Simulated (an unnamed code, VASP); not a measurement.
# Timings for IrB: PBE, B3LYP and more

The system is a crystal of composition IrB. A relaxation of cell and atoms at the B3LYP level (2 atoms, 5×5×5 k mesh) needed 35 s in the unnamed code, on one NVIDIA H100 GPU and 2 threads of an AMD EPYC 7R13 (Zen 3).

Starting cell: 2 atoms, space group P-6m2, edges of 3.042, 3.042 and 2.703 Å, angles of 90°, 90° and 120°, 10.83 Å³ per atom. Relaxations of cell and atoms, run with the unnamed code. Settings: no spin polarisation.

| Method | Basis | k mesh | Relaxed volume (Å³/atom) | Gap (eV) | Wall time | Hardware | Notes |
| --- | --- | --- | --- | --- | --- | --- | --- |
| PBE | PAW, 420 eV | 10×10×10 | 10.90 | none | 17 s | 2 threads, AMD EPYC (Zen 3) | also fields on a grid |
| r²SCAN | PAW, 500 eV | 10×10×10 | 10.75 | none | 16 s | 2 threads, Intel Xeon Platinum 8375C (Ice Lake) |  |
| HF | PAW, 420 eV | 5×5×5 | 10.73 | none | 44 s | 1 × NVIDIA H100 + 2 threads, AMD EPYC 7R13 (Zen 3) |  |
| B3LYP | PAW, 420 eV | 5×5×5 | 11.00 | none | 35 s | 1 × NVIDIA H100 + 2 threads, AMD EPYC 7R13 (Zen 3) | also fields on a grid |
| HSE06 | PAW, 420 eV | 5×5×5 | 10.58 | none | 24 s | 1 × NVIDIA H100 + 2 threads, AMD EPYC 7R13 (Zen 3) |  |
| PBE0 | PAW, 420 eV | 5×5×5 | 10.59 | none | 36 s | 2 threads, AMD EPYC 7R32 (Zen 2) | also fields on a grid |

No ratio to PBE is drawn for the higher levels, since the runs differ in hardware and settings.

The starting cell is the same as at the start above. Relaxations of cell and atoms, run with VASP 6.6.1. Settings: no spin polarisation.

| Method | Basis | k mesh | Relaxed volume (Å³/atom) | Gap (eV) | Hardware |
| --- | --- | --- | --- | --- | --- |
| PBE-D4 | PAW (B, Ir), 600 eV | 10×10×10 | 10.67 | none | 1 MPI rank, AMD EPYC 7R13 (Zen 3) |
| r²SCAN | PAW (B, Ir), 600 eV | 8×8×8 | 10.83 | none | 1 MPI rank, Intel Xeon Platinum 8488C (Sapphire Rapids) |
| PBE0 | PAW (B, Ir), 500 eV | 5×5×5 | 10.65 | none | 1 MPI rank, Intel Xeon Platinum 8375C (Ice Lake) |

Each step of the PBE0 (VASP) run was launched with `mpirun -np 1 vasp_std > vasp.out`.

Times are wall-clock times, each measured once on a shared host, where other jobs can slow it. Other jobs may have used the GPU too. The unnamed code was a development build of December 2026, and later builds may differ in speed. The 5×5×5 mesh is coarse, and a denser one would cost more. Results belong to these settings; their convergence is not shown here.
